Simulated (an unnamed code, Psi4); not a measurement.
# What PBE and CCSD(T) cost for BNH4S

BNH4S has 7 atoms, and is taken here with a charge of −1 and with spin multiplicity 2. A run at the CCSD(T)/def2-SVPD level (99 basis functions) took 89 s in the unnamed code, on 1 thread of an Arm Neoverse V1.

Neighbour distances include: B–S 1.82 Å, B–N 1.39 Å, S–H 1.34 Å, N–H 1.00 to 1.01 Å. Single points, computed with the unnamed code. Settings: def2-SVPD (99 functions); unrestricted. Each run used 1 thread of an Arm Neoverse V1.

| Method | Energy (hartree) | Correlation energy (hartree) | Wall time | Notes |
| --- | --- | --- | --- | --- |
| PBE | −479.77346 | – | 17 s |  |
| SVWN5 | −477.94144 | – | 8.4 s |  |
| r²SCAN | −479.97529 | – | 34 s |  |
| HF | −478.82438 | – | 11 s |  |
| B3LYP | −480.08174 | – | 20 s |  |
| BHLYP | −479.99848 | – | 17 s |  |
| PBE0 | −479.81357 | – | 24 s |  |
| MP2 | −479.25221 | −0.42783 | 7.5 s | 7 frozen orbitals |
| CCSD(T) | −479.30668 | −0.48230 | 89 s | 7 frozen orbitals |

No ratio to PBE is drawn for the higher levels, because of different settings or searches for a lower state. The highest filled level lies above zero in at least one run, where the extra charge is then held only by the finite basis. MP2 gives 89 % of the correlation energy of CCSD(T).

The geometry is the same as above. Single points, computed with Psi4 1.11. Settings: def2-SVPD (99 functions); unrestricted.

| Method | Energy (hartree) | Notes |
| --- | --- | --- |
| PBE | −479.77346 |  |
| r²SCAN | −479.97532 |  |
| B3LYP | −480.08174 | also forces |

No ratio to PBE is drawn for r²SCAN or B3LYP, since the runs differ in hardware and settings. The highest filled level lies above zero in at least one run, where the extra charge is then held only by the finite basis.

The CCSD(T) run was launched with `dft run job.yaml --threads 1 --pin off --max-ram 2610MiB --events-out events.jsonl --progress --plain --runs-dir runs`.

Each time is the wall time of a single run on a host shared with other jobs, which makes it rough. The unnamed code was a development build of December 2026, and later builds may differ in speed. Unless noted, its times include a search for a lower state from other starts. Results belong to these settings; their convergence is not shown here.
